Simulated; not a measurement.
# What r²SCAN and CCSD(T) cost for C4H5BClN

C4H5BClN (SMILES NC1=CB(Cl)C=C1) has 12 atoms, and is taken here as neutral and with spin multiplicity 1. A run at the CCSD(T)/def2-SVP level (127 basis functions) finished in 23 s, on 2 threads of an Intel Xeon Platinum 8259CL (Cascade Lake). Every run below took under a minute.

Neighbour distances include: B–Cl 1.76 Å, C–N 1.34 Å, C–C 1.34 to 1.51 Å, B–C 1.52 to 1.60 Å. Single points, computed with an electronic-structure code. Each run used 2 threads of an Intel Xeon Platinum 8259CL (Cascade Lake).

| Method | Basis | Energy (hartree) | Correlation energy (hartree) | Wall time | Notes |
| --- | --- | --- | --- | --- | --- |
| MP2 | def2-TZVPP (298 functions) | −694.24589 | −1.11121 | 16 s | 11 frozen orbitals |
| CCSD(T) | def2-SVP (127 functions) | −693.69902 | −0.97878 | 23 s | 11 frozen orbitals |

No cost ratio is given, since the runs differ in settings.

Another geometry was used too. Neighbour distances include: B–Cl 1.70 Å, C–N 1.35 Å, C–C 1.33 to 1.49 Å, B–C 1.52 to 1.60 Å. Single point, computed with an electronic-structure code. Settings: def2-SVP (127 functions); no search from other starts. r²SCAN-D4 took 2.6 s on 2 threads of an Intel Xeon Platinum 8259CL (Cascade Lake). Result: energy −694.76992 hartree, HOMO–LUMO gap 2.13 eV.

The CCSD(T)/def2-SVP run was launched with `dft run input.yaml --threads 2 --pin off --max-ram 5220MiB --events-out events.jsonl --progress --plain --runs-dir runs`.

Times are wall-clock times, each measured once on a shared host, where other jobs can slow it. The times of the program are those of a development build of December 2026. Unless noted, its times include a search for a lower state from other starts. The results hold for the settings shown, and need not be converged.
